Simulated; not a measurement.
# How long does CCSD(T) take for CH4Ga?

CH4Ga (SMILES [CH2-][GaH2]) has 6 atoms, and is taken here with a charge of −1 and with spin multiplicity 1. A run at the CCSD(T)/def2-TZVPPD level (159 basis functions) took 28 s, on 2 threads of an Arm Neoverse V1. Every run below took under a minute.

Neighbour distances: Ga–C 1.84 Å, Ga–H 1.61 Å, C–H 1.10 Å. Single points, computed with an electronic-structure code. Each one ran with 2 threads of an Arm Neoverse V1.
- PBE0 (def2-TZVPD, 127 functions; also forces): 2.1 s; energy −1965.03833 hartree, HOMO–LUMO gap 3.93 eV
- CCSD(T) (def2-TZVPPD, 159 functions; 10 frozen orbitals): 28 s; energy −1963.87395 hartree, correlation energy −0.47955 hartree

No ratio is drawn from the two times, since the runs differ in settings. The highest filled level lies above zero in at least one run, where the extra charge is then held only by the finite basis.

The CCSD(T)/def2-TZVPPD run was launched with `dft run input.yaml --threads 2 --pin off --max-ram 4350MiB --events-out events.jsonl --progress --plain --runs-dir runs`.

Each time is the wall time of a single run on a shared host, where other jobs can slow it. The times of the program are those of a development build of December 2026. Unless noted, its times include a search for a lower state from other starts. Results belong to these settings; their convergence is not shown here.
